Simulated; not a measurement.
The cost of calculations on AlSnSiH3Cl2

AlSnSiH3Cl2 has 8 atoms, and is taken here with a charge of +1 and with spin multiplicity 2. A run at the PBE-QIDH/def2-TZVPD level (261 basis functions) took 37 s, on 4 threads of an Arm Neoverse V1.

Neighbour distances include: Sn–Cl 2.71 Å, Sn–Si 2.71 Å, Al–Sn 2.90 Å, Al–Cl 2.09 to 2.24 Å. Single points with forces, run with an electronic-structure code. Settings: def2-TZVPD (261 functions); unrestricted; core potential. Each one ran with 4 threads of an Arm Neoverse V1.

Method             Energy (hartree)  Wall time  Notes
PBEsol-D3(BJ)-ATM  −1665.04712       12 s
PBE-QIDH           −1667.25234       37 s       24 frozen orbitals; density fitting

No cost ratio is given, since the runs differ in settings.

Another geometry was used too. Neighbour distances include: Sn–Cl 2.81 Å, Sn–Si 2.63 Å, Al–Sn 2.87 Å, Al–Cl 2.10 to 2.28 Å. The geometry need not be a minimum. Single point with forces, run with an electronic-structure code. Settings: def2-TZVPP (260 functions); unrestricted; core potential. ωB97 took 24 s on 4 threads of an Arm Neoverse V1. Result: energy −1668.33764 hartree.

The PBE-QIDH/def2-TZVPD run was launched with:
    dft run in.yaml --threads 4 --pin off --events-out ev --progress --plain --max-ram 10444MiB

Times are wall-clock times, each measured once on a shared host, where other jobs can slow it. The times of the program are those of a development build of December 2026. Unless noted, its times include a search for a lower state from other starts. The results hold for the settings shown, and need not be converged.
